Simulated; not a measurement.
# Timings for In3As2N: PBE, HSE06 and more

The system is a crystal of composition In3As2N. A run at the HSE06 level (6 atoms, 6×6×6 k mesh) took 8.9 min, on 4 threads of an Arm Neoverse V2. Every run below took under ten minutes.

Cell: 6 atoms, space group I-4m2, edges of 8.975 Å, angles of 153.8°, 153.8° and 37.4°, 23.47 Å³ per atom. Single points with forces, stress and bands on a path, run with an electronic-structure code. Settings: no spin polarisation. Each one ran with 4 threads of an Arm Neoverse V2.

| Method | Basis | k mesh | Gap (eV) | Pressure (GPa) | Largest force (eV/Å) | Wall time | Notes |
| --- | --- | --- | --- | --- | --- | --- | --- |
| PBE | PAW, 420 eV | 8×8×8 | none | 2.5 | 0.031 | 17 s |  |
| r²SCAN | PAW, 500 eV | 8×8×8 | none | 0.0 | 0.004 | 24 s | also fields on a grid |
| HSE06 | PAW, 420 eV | 6×6×6 | none | −0.3 | 0.009 | 8.9 min |  |

No ratio to PBE is drawn for r²SCAN or HSE06, since the runs differ in settings.

Starting cell: 6 atoms, space group I-4m2, edges of 9.121 Å, angles of 154°, 154° and 37.2°, 24.34 Å³ per atom. Relaxation of cell and atoms, run with an electronic-structure code. Settings: plane waves to 500 eV with PAW; an 8×8×8 k mesh; no spin polarisation. r²SCAN took 77 s on 4 threads of an Arm Neoverse V2. Result: relaxed volume 23.47 Å³/atom, no gap.

The HSE06 run was launched with `dft run input.yaml --threads 4 --pin off --max-ram 6451MiB --backend cpu --events-out ev --progress --plain --runs-dir out`.

Each time is the wall time of a single run on a host shared with other jobs, which makes it rough. The times of the program are those of a development build of December 2026. Results belong to these settings; their convergence is not shown here.
